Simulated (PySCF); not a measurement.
# Timings for C6H8F3P: ωB97X-D and PBE0

C6H8F3P (SMILES CC(C)C1=CP1C(F)(F)F) has 18 atoms, and is taken here as neutral and with spin multiplicity 1. An NMR calculation at the PBE0/pcSseg-1 level (217 basis functions) finished in 48 s in PySCF, on 1 thread of an Arm Neoverse V1. Every run below took under a minute.

Neighbour distances: C–P 1.83 to 1.92 Å, C–F 1.34 Å, C–C 1.30 to 1.53 Å, C–H 1.09 to 1.11 Å. NMR calculations, run with PySCF 2.14.0 (with in-house routines). Settings: pcSseg-1 (217 functions); density fitting. Each run used 1 thread of an Arm Neoverse V1.
- PBE0 (continuum solvent, chloroform; also field gradients): 48 s; mean C shielding 107.2 ppm, mean H shielding 28.91 ppm, HOMO–LUMO gap 6.92 eV
- ωB97X-D: 58 s; mean C shielding 107.0 ppm, mean H shielding 29.10 ppm, HOMO–LUMO gap 10.50 eV

No cost ratio is given, since the runs differ in settings.

Times are wall-clock times, each measured once on a host shared with other jobs, which makes it rough. Results belong to these settings; their convergence is not shown here.
